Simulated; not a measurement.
# C3H11NOSi2 at 4 levels of theory: results, times and hardware

C3H11NOSi2 (SMILES CC1(C)O[SiH2]N[SiH2]1) has 18 atoms, and is taken here as neutral and with spin multiplicity 1. A run at the CCSD(T)/def2-SVP level (161 basis functions) took 47 s, on 4 threads of an Arm Neoverse V1. Every run below took under a minute.

Neighbour distances include: Si–O 1.67 Å, Si–N 1.74 to 1.75 Å, Si–C 1.95 Å, C–O 1.45 Å. Single points, run with an electronic-structure code. Each run used 4 threads of an Arm Neoverse V1.

| Method | Basis | Energy (hartree) | Correlation energy (hartree) | HOMO–LUMO gap (eV) | Dipole (D) | Wall time | Notes |
| --- | --- | --- | --- | --- | --- | --- | --- |
| PBE0 | def2-SVPD (239 functions) | −829.10298 | – | 7.49 | 1.33 | 9.0 s | also forces |
| MP2 | def2-TZVPP (393 functions) | −828.61291 | −1.20621 | – | – | 13 s | 15 frozen orbitals |
| CCSD(T) | def2-SVP (161 functions) | −827.98269 | −1.07730 | – | – | 47 s | 15 frozen orbitals |

No ratio to PBE0/def2-SVPD is drawn for MP2/def2-TZVPP or CCSD(T)/def2-SVP, since the runs differ in settings.

Another geometry was used too. Neighbour distances include: Si–O 1.61 Å, Si–N 1.72 to 1.75 Å, Si–C 1.93 Å, C–O 1.43 Å. Single point, run with an electronic-structure code. Settings: def2-SVP (161 functions); no search from other starts. r²SCAN-D4 took 2.5 s on 4 threads of an Arm Neoverse V1. Result: energy −829.41529 hartree.

The CCSD(T)/def2-SVP run was launched with `dft run input.yaml --threads 4 --pin off --max-ram 7830MiB --events-out events.jsonl --progress --plain --runs-dir runs`.

Each time is the wall time of a single run on a shared host, where other jobs can slow it. The times of the program are those of a development build of December 2026. Unless noted, its times include a search for a lower state from other starts. The results hold for the settings shown, and need not be converged.
